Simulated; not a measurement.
# Fe2O2 at 3 levels of theory: results, times and hardware

Fe2O2 has 4 atoms, and is taken here with a charge of −1 and with spin multiplicity 2. A run at the PBE0-D4/def2-TZVPD level (176 basis functions) needed 21 s, on 4 threads of an Arm Neoverse V1, building on an earlier run. Every run below took under a minute.

Neighbour distances: Fe–Fe 1.92 Å, Fe–O 1.55 to 1.76 Å. Single points, computed with an electronic-structure code. Settings: def2-TZVPD (176 functions); unrestricted; no search from other starts; started from an earlier run. Each run used 4 threads of an Arm Neoverse V1.

| Method | Energy (hartree) | Wall time |
| --- | --- | --- |
| PBE-D4 | −2677.41220 | 9.5 s |
| r²SCAN-D4 | −2677.89230 | 25 s |
| PBE0-D4 | −2677.33665 | 21 s |

No ratio to PBE-D4 is drawn for r²SCAN-D4 or PBE0-D4, because of a start from an earlier run. The highest filled level lies above zero in at least one run, where the extra charge is then held only by the finite basis. ⟨S²⟩ of the unrestricted determinant reaches 3.67, against 0.75 for a pure spin state.

The PBE0-D4 run was launched with `dft run in.yaml --threads 4 --pin off --events-out ev --progress --plain --max-ram 3916MiB`.

Times are wall-clock times, each measured once on a host shared with other jobs, which makes it rough. The times of the program are those of a development build of December 2026. The results hold for the settings shown, and need not be converged.
